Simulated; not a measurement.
# Timings for BH5O2F2: PBE, CCSD(T) and more

BH5O2F2 has 10 atoms, and is taken here as neutral and with spin multiplicity 1. A run at the CCSD(T)/def2-TZVPP level (225 basis functions) needed 3.5 min, on 4 threads of an Arm Neoverse N1. Every run below took under five minutes.

Neighbour distances: B–F 1.32 Å, B–O 1.35 Å, O–H 0.96 Å, H–H 0.75 Å. No bond of normal length joins BHOF2, H2 and H2O, which come within 2.08 Å. The geometry need not be a minimum. Single points, computed with an electronic-structure code. Each one ran with 4 threads of an Arm Neoverse N1.

| Method | Basis | Energy (hartree) | Correlation energy (hartree) | HOMO–LUMO gap (eV) | Wall time | Notes |
| --- | --- | --- | --- | --- | --- | --- |
| BLYP-D4 | def2-TZVPP (225 functions) | −378.27478 | – | – | 2.2 s |  |
| PBE-D4 | def2-TZVPP (225 functions) | −377.92587 | – | – | 2.2 s |  |
| B97M-V | def2-TZVPP (225 functions) | −378.21160 | – | – | 11 s |  |
| r²SCAN-D4 | def2-TZVPP (225 functions) | −378.14844 | – | – | 4.1 s |  |
| HF | STO-3G (30 functions) | −371.12132 | – | – | 0.15 s |  |
| B3LYP-D4 | def2-TZVPP (225 functions) | −378.34217 | – | – | 2.7 s |  |
| PBE0-D4 | def2-TZVPP (225 functions) | −377.93288 | – | 8.91 | 2.9 s |  |
| ωB97M-V | def2-TZVPP (225 functions) | −378.20667 | – | – | 9.0 s |  |
| PBE-QIDH | def2-TZVPP (225 functions) | −377.89036 | – | – | 6.0 s | 5 frozen orbitals |
| MP2 | def2-QZVPP (435 functions) | −377.77317 | −1.22150 | – | 22 s | 5 frozen orbitals |
| RPA@PBE | def2-TZVPP (225 functions) | −378.19790 | −1.72128 | – | 6.5 s | 5 frozen orbitals |
| CCSD(T) | def2-TZVPP (225 functions) | −377.70846 | −1.17489 | – | 3.5 min | 5 frozen orbitals |

With matching settings and hardware, PBE-QIDH/def2-TZVPP took about 2.7 times as long as PBE-D4/def2-TZVPP, RPA@PBE/def2-TZVPP about 2.9 times and CCSD(T)/def2-TZVPP about 96 times. No ratio to PBE-D4/def2-TZVPP is drawn for MP2/def2-QZVPP, since the runs differ in settings.

The CCSD(T)/def2-TZVPP run was launched with `dft run in.yaml --threads 4 --pin off --events-out ev --progress --plain --max-ram 9574MiB`.

Each time is the wall time of a single run on a shared host, where other jobs can slow it. The times of the program are those of a development build of December 2026. Unless noted, its times include a search for a lower state from other starts. The results hold for the settings shown, and need not be converged.
